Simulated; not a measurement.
# CH6AlS at 6 levels of theory: results, times and hardware

CH6AlS has 9 atoms, and is taken here with a charge of +1 and with spin multiplicity 1. A run at the CCSD(T)/def2-TZVPP level (199 basis functions) needed 38 s, on 2 threads of an Arm Neoverse V1. Every run below took under a minute.

Neighbour distances: Al–C 1.94 Å, S–H 1.35 to 1.39 Å, C–H 1.10 Å. No bond of normal length joins CH3Al and H3S, which come within 3.32 Å. Single points, run with an electronic-structure code. Settings: def2-TZVPP (199 functions). Each one ran with 2 threads of an Arm Neoverse V1.

| Method | Energy (hartree) | Correlation energy (hartree) | HOMO–LUMO gap (eV) | Wall time | Notes |
| --- | --- | --- | --- | --- | --- |
| PBE-D4 | −681.67452 | – | – | 2.0 s |  |
| r²SCAN-D4 | −681.95121 | – | – | 4.2 s |  |
| B3LYP-D4 | −682.09609 | – | – | 2.5 s |  |
| PBE0-D4 | −681.73477 | – | 4.12 | 2.6 s |  |
| ωB97M-V | −681.95782 | – | – | 7.5 s |  |
| CCSD(T) | −681.03324 | −0.50540 | – | 38 s | 11 frozen orbitals |

At the same numerical settings on the same kind of machine, r²SCAN-D4 took about 2.1 times as long as PBE-D4, ωB97M-V about 3.7 times and CCSD(T) about 19 times.

The CCSD(T) run was launched with `dft run in.yaml --threads 2 --pin off --events-out ev --progress --plain --max-ram 4352MiB`.

Each time is the wall time of a single run on a host shared with other jobs, which makes it rough. The program was a development build of December 2026, and later builds may differ in speed. Unless noted, its times include a search for a lower state from other starts. Results belong to these settings; their convergence is not shown here.
